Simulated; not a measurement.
The cost of calculations on SiNHSO

SiNHSO (SMILES O=[Si]=[NH+][S-]) has 5 atoms, and is taken here as neutral and with spin multiplicity 3, which need not be its ground state. A run at the r²SCAN-D4/def2-SVP level (69 basis functions) took 3.3 s, on 1 thread of an Arm Neoverse V1.

Neighbour distances: N–S 1.66 Å, Si–O 1.51 Å, Si–N 1.75 Å, N–H 1.01 Å. Single points, computed with an electronic-structure code. Settings: unrestricted. Each run used 1 thread of an Arm Neoverse V1.

Method     Basis                    Energy (hartree)  Wall time  Notes
r²SCAN-D4  def2-SVP (69 functions)  −817.77379        3.3 s      no search from other starts
HF         STO-3G (29 functions)    −806.85611        1.1 s

No cost ratio is given, since the runs differ in settings.

The r²SCAN-D4/def2-SVP run was launched with:
    dft run input.yaml --threads 1 --pin off --max-ram 2610MiB --events-out events.jsonl --progress --plain --runs-dir runs

Times are wall-clock times, each measured once on a shared host, where other jobs can slow it. The program was a development build of December 2026, and later builds may differ in speed. Unless noted, its times include a search for a lower state from other starts. Results belong to these settings; their convergence is not shown here.
